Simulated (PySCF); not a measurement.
# CH2Cl3Ga: results and run times by method

CH2Cl3Ga has 7 atoms, and is taken here as neutral and with spin multiplicity 1. A run at the B2PLYP/def2-TZVP level (202 basis functions) took 3.5 min in PySCF, on 1 thread of an Intel Xeon at 2.7 GHz.

Neighbour distances: Ga–Cl 2.09 to 2.59 Å, Ga–C 2.03 Å, C–Cl 1.82 Å, C–H 1.09 Å. Single points, run with PySCF 2.14.0. Each run used 1 thread of an Intel Xeon at 2.7 GHz.

| Method | Basis | Energy (hartree) | HOMO–LUMO gap (eV) | Dipole (D) | Wall time | Notes |
| --- | --- | --- | --- | --- | --- | --- |
| BP86 | 6-31G (79 functions) | −3344.78740 | 4.88 | 3.09 | 41 s | also forces |
| r²SCAN | 6-31G* (104 functions) | −3344.40365 | 5.46 | 2.75 | 78 s | also forces |
| HF | def2-SVP (110 functions) | −3340.18096 | 13.31 | 2.76 | 17 s | also forces |
| B3LYP | 6-31G* (104 functions) | −3344.61377 | 6.53 | 2.71 | 67 s | also forces |
| PBE0 | def2-SVP (110 functions) | −3343.40954 | 7.24 | 2.55 | 47 s | also forces |
| B2PLYP | def2-TZVP (202 functions) | −3344.13523 | – | – | 3.5 min | 25 frozen orbitals |

At the same numerical settings on the same kind of machine, B3LYP/6-31G* took about 0.86 times as long as r²SCAN/6-31G*. A ratio under one can come from fewer iterations or a quieter host. No ratio to r²SCAN/6-31G* is drawn for PBE0/def2-SVP or B2PLYP/def2-TZVP, since the runs differ in settings.

The B2PLYP/def2-TZVP run was launched with `OMP_NUM_THREADS=1 python run.py`.

Each time is the wall time of a single run on a shared host, where other jobs can slow it. The results hold for the settings shown, and need not be converged.
